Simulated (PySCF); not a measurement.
Timings for C4H11ClOSi2: CAM-B3LYP and PBE0

C4H11ClOSi2 (SMILES ClC[SiH2]O[SiH2]C1CC1) has 19 atoms, and is taken here as neutral and with spin multiplicity 1. An NMR calculation at the PBE0/pcSseg-1 level (212 basis functions) needed 73 s in PySCF, on 1 thread of an Arm Neoverse N1. Every run below took under five minutes.

Neighbour distances include: C–Cl 1.79 Å, Si–O 1.65 to 1.66 Å, Si–C 1.85 to 1.88 Å, C–C 1.49 to 1.51 Å. TDDFT calculation with polarisability, run with PySCF 2.14.0 (with in-house routines). Settings: def2-SVPD (266 functions); density fitting; continuum solvent, acetonitrile. CAM-B3LYP (6 singlets) took 2.5 min on 1 thread of an Arm Neoverse N1. Result: lowest singlet excitation 6.81 eV, HOMO–LUMO gap 10.24 eV.

The geometry is the same as above. NMR calculation, computed with PySCF 2.14.0 (with in-house routines). Settings: pcSseg-1 (212 functions); density fitting; continuum solvent, water. PBE0 took 73 s on 1 thread of an Arm Neoverse N1. Result: mean C shielding 176.8 ppm, mean H shielding 28.74 ppm, HOMO–LUMO gap 8.23 eV.

Times are wall-clock times, each measured once on a shared host, where other jobs can slow it. Results belong to these settings; their convergence is not shown here.
